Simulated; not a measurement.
# How long does PBE0 take for Be7?

Be7 has 7 atoms, and is taken here as neutral and with spin multiplicity 1. A run at the PBE0/def2-TZVPD level (154 basis functions) took 1.5 s, on 4 threads of an Arm Neoverse V1, building on an earlier run.

Neighbour distances: Be–Be 2.06 to 2.11 Å. Single points, run with an electronic-structure code. Settings: no search from other starts. Each one ran with 4 threads of an Arm Neoverse V1.
- PBE (def2-TZVPD, 154 functions; started from an earlier run): 1.4 s; energy −102.79124 hartree, HOMO–LUMO gap 0.55 eV
- r²SCAN (def2-TZVPD, 154 functions; started from an earlier run): 3.2 s; energy −102.92448 hartree, HOMO–LUMO gap 0.63 eV
- B3LYP (def2-SVPD, 84 functions): 1.4 s; energy −102.89533 hartree
- PBE0 (def2-TZVPD, 154 functions; started from an earlier run): 1.5 s; energy −102.79843 hartree, HOMO–LUMO gap 1.43 eV

No ratio to PBE/def2-TZVPD is drawn for r²SCAN/def2-TZVPD, B3LYP/def2-SVPD or PBE0/def2-TZVPD, because of different settings or a start from an earlier run.

The PBE0/def2-TZVPD run was launched with `dft run in.yaml --threads 4 --pin off --events-out ev --progress --plain --max-ram 3916MiB`.

Each time is the wall time of a single run on a shared host, where other jobs can slow it. The program was a development build of December 2026, and later builds may differ in speed. The results hold for the settings shown, and need not be converged.
